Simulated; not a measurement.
# The cost of calculations on IrGa2

The system is a crystal of composition IrGa2. A run at the r²SCAN level (6 atoms, 8×8×8 k mesh) finished in 33 s, on 1 thread of an Intel Xeon at 2.7 GHz.

Starting cell: 6 atoms, space group I4/mcm, edges of 5.078 Å, angles of 104.1°, 104.1° and 120.8°, 16.30 Å³ per atom. Relaxation of cell and atoms, run with an electronic-structure code. Settings: plane waves to 420 eV with PAW; a 4×4×4 k mesh; no spin polarisation. PBE took 29 s on 1 thread of an Intel Xeon at 2.7 GHz. Result: relaxed volume 16.47 Å³/atom, no gap.

Another cell: 6 atoms, space group I4/mcm, edges of 5.047 Å, angles of 107.7°, 107.7° and 113.2°, 16.45 Å³ per atom. Single point with forces and stress, computed with an electronic-structure code. Settings: plane waves to 500 eV with PAW; an 8×8×8 k mesh; no spin polarisation. r²SCAN took 33 s on 1 thread of an Intel Xeon at 2.7 GHz. Result: no gap, pressure −4.4 GPa, largest force 0.120 eV/Å.

The r²SCAN run was launched with `dft run input.yaml --threads 1 --pin off --max-ram 2560MiB --backend cpu --events-out ev --progress --plain --runs-dir out`.

Each time is the wall time of a single run on a host shared with other jobs, which makes it rough. The program was a development build of December 2026, and later builds may differ in speed. The results hold for the settings shown, and need not be converged.
